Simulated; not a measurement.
How long does B3LYP take for CH9BN2?

CH9BN2 has 13 atoms, and is taken here as neutral and with spin multiplicity 1. A geometry optimisation at the B3LYP/6-31G* level (78 basis functions) finished in 28 s, on 1 thread of an Intel Xeon 6975P-C (Granite Rapids). Every run below took under a minute.

Neighbour distances at the start include: B–N 1.40 Å, B–C 1.58 Å, N–H 1.01 to 1.04 Å, C–H 1.10 Å. No bond of normal length joins CH6BN and NH3, which come within 1.87 Å. Geometry optimisation, computed with an electronic-structure code. Settings: 6-31G* (78 functions). B3LYP took 28 s on 1 thread of an Intel Xeon 6975P-C (Granite Rapids). Result: energy −177.92023 hartree, dipole 1.86 D.

Neighbour distances at the start include: B–N 1.41 Å, B–C 1.59 Å, N–H 1.02 to 1.04 Å, C–H 1.11 Å. No bond of normal length joins CH6BN and NH3, which come within 2.22 Å. Geometry optimisation, run with an electronic-structure code. Settings: def2-SVP (101 functions). PBE took 29 s on 2 threads of an AMD EPYC 7B13 (Zen 3). Result: energy −177.53838 hartree, dipole 3.21 D.

The B3LYP/6-31G* run was launched with:
    dft run input.yaml --threads 1 --pin off --max-ram 2048MiB --backend cpu --events-out ev --progress --plain --runs-dir out

Each time is the wall time of a single run on a host shared with other jobs, which makes it rough. The program was a development build of December 2026, and later builds may differ in speed. Unless noted, its times include a search for a lower state from other starts. The results hold for the settings shown, and need not be converged.
